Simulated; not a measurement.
# The cost of calculations on TiB

TiB has 2 atoms, and is taken here as neutral and with spin multiplicity 4, which need not be its ground state. A run at the full CI/def2-SVP level (45 basis functions) took 4.4 min, on one NVIDIA H100 GPU and 2 threads of an AMD EPYC 7R13 (Zen 3). Every run below took under five minutes.

Neighbour distances: Ti–B 2.16 Å. Single points, run with an electronic-structure code. Settings: def2-SVP (45 functions).

| Method | Energy (hartree) | Correlation energy (hartree) | Wall time | Hardware | Notes |
| --- | --- | --- | --- | --- | --- |
| PBE | −873.67313 | – | 41 s | 1 thread, AMD EPYC 7R13 (Zen 3) | unrestricted |
| revPBE | −873.84002 | – | 46 s | 1 thread, AMD EPYC 7R13 (Zen 3) | unrestricted |
| r²SCAN | −873.89320 | – | 2.6 min | 1 thread, AMD EPYC 7R13 (Zen 3) | unrestricted |
| HF | −872.80527 | – | 11 s | 1 thread, AMD EPYC 7R13 (Zen 3) | unrestricted |
| B3LYP | −873.95257 | – | 43 s | 1 thread, AMD EPYC 7R13 (Zen 3) | unrestricted |
| PBE0 | −873.69487 | – | 42 s | 1 thread, AMD EPYC 7R13 (Zen 3) | unrestricted |
| ωB97M-V | −873.85857 | – | 78 s | 1 thread, AMD EPYC 7R13 (Zen 3) | unrestricted |
| B2PLYP | −873.63609 | – | 74 s | 1 thread, AMD EPYC 7R13 (Zen 3) | 10 frozen orbitals; unrestricted |
| RPA@PBE | −873.01432 | −0.28838 | 55 s | 1 thread, AMD EPYC 7R13 (Zen 3) | 10 frozen orbitals; unrestricted |
| full CI | −872.92922 | – | 4.4 min | 1 × NVIDIA H100 + 2 threads, AMD EPYC 7R13 (Zen 3) | 10 frozen orbitals; restricted open-shell |

No ratio to PBE is drawn for the higher levels, because of different hardware or settings or searches for a lower state. ⟨S²⟩ of the unrestricted determinant reaches 4.74, against 3.75 for a pure spin state.

The full CI run was launched with `dft run in.yaml --threads 2 --pin off --events-out ev --progress --plain --max-ram 24576MiB --backend cuda --devices 0, --max-vram 18GiB`.

Each time is the wall time of a single run on a host shared with other jobs, which makes it rough. Other jobs may have used the GPU too. The times of the program are those of a development build of December 2026. Unless noted, its times include a search for a lower state from other starts. The results hold for the settings shown, and need not be converged.
